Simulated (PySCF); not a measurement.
# How long does PBE0 take for GaNH5Br?

GaNH5Br (SMILES [NH3+][GaH2-][Br]) has 8 atoms, and is taken here as neutral and with spin multiplicity 1. A TDDFT calculation at the PBE0/def2-SVPD level (139 basis functions) finished in 11 s in PySCF, on 1 thread of an Arm Neoverse V1.

Neighbour distances: Ga–Br 2.27 Å, Ga–N 2.21 Å, Ga–H 1.55 Å, N–H 1.02 Å. TDDFT calculations with polarisability, computed with PySCF 2.14.0 (with in-house routines). Settings: def2-SVPD (139 functions); density fitting. Each one ran with 1 thread of an Arm Neoverse V1.

| Method | Lowest singlet excitation (eV) | HOMO–LUMO gap (eV) | Wall time | Notes |
| --- | --- | --- | --- | --- |
| PBE0 | 5.72 | 6.73 | 11 s | 6 singlets and 2 triplets |
| mPW1PW91 | 5.71 | 6.70 | 9.6 s | 3 singlets and 2 triplets |

No cost ratio is given, since the runs differ in settings.

Times are wall-clock times, each measured once on a shared host, where other jobs can slow it. The results hold for the settings shown, and need not be converged.
